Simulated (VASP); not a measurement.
# Timings for SrZr2As2: PBE and r²SCAN

The system is a crystal of composition SrZr2As2. A run at the r²SCAN level (5 atoms, 5×5×5 k mesh) took 3.1 min in VASP, with 1 MPI rank on an Intel Xeon Platinum 8488C (Sapphire Rapids). Every run below took under five minutes.

Cell: 5 atoms, space group I4/mmm, edges of 4.022, 4.022 and 6.778 Å, angles of 72.7°, 72.7° and 90°, 19.90 Å³ per atom. Single points with forces and stress, computed with VASP 6.6.1. Settings: plane waves to 520 eV with PAW (As, Sr_sv, Zr_sv); a 5×5×5 k mesh; no spin polarisation. Each run used 1 MPI rank on an Intel Xeon Platinum 8488C (Sapphire Rapids).
- PBE: 62 s; no gap, pressure 48.9 GPa, largest force 8.197 eV/Å
- r²SCAN: 3.1 min; no gap, pressure 49.3 GPa, largest force 8.205 eV/Å

No cost ratio is given, because of possibly different loads on the hosts. The forces show that the atoms are well away from equilibrium. The time of r²SCAN includes a first step with PBE, which took 48 s. A busy host probably lengthened the run of PBE.

Each step of the r²SCAN run was launched with `mpirun -np 1 vasp_std > vasp.out`.

Each time is the wall time of a single run on a host shared with other jobs, which makes it rough. Results belong to these settings; their convergence is not shown here.
